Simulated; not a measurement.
# The cost of calculations on BSi8O16

The system is a supercell of composition BSi8O16 with a charge of +3 per cell. A run at the HSE06 level (25 atoms, 1×1×1 shifted k mesh) needed 10 s, on 8 threads of an Arm Neoverse V1, building on an earlier run. Every run below took under a minute.

Cell: 25 atoms, edges of 8.726, 8.726 and 7.186 Å, angles of 65.7°, 65.7° and 48.6°, 14.65 Å³ per atom. Single points with forces, run with an electronic-structure code. Settings: a 1×1×1 shifted k mesh; no spin polarisation. Each one ran with 8 threads of an Arm Neoverse V1.

| Method | Basis | Gap (eV) | Largest force (eV/Å) | Wall time | Notes |
| --- | --- | --- | --- | --- | --- |
| PBE | PAW (an earlier set), 550 eV | 4.58 | 0.021 | 2.3 s |  |
| r²SCAN | PAW (an earlier set), 500 eV | 5.26 | 0.391 | 3.2 s |  |
| HSE06 | PAW (an earlier set), 420 eV | 6.44 | 0.470 | 10 s | started from an earlier run; also populations and analysis of states |

No ratio to PBE is drawn for r²SCAN or HSE06, since the runs differ in settings.

The HSE06 run was launched with `dft run input.yaml --threads 8 --pin off --max-ram 18841MiB --backend cpu --events-out ev --progress --plain --runs-dir out`.

Each time is the wall time of a single run on a shared host, where other jobs can slow it. The program was a development build of December 2026, and later builds may differ in speed. Gaps lie between the cell's highest filled and lowest empty level on the k mesh. The 1×1×1 mesh is coarse, and a denser one would cost more. The results hold for the settings shown, and need not be converged.
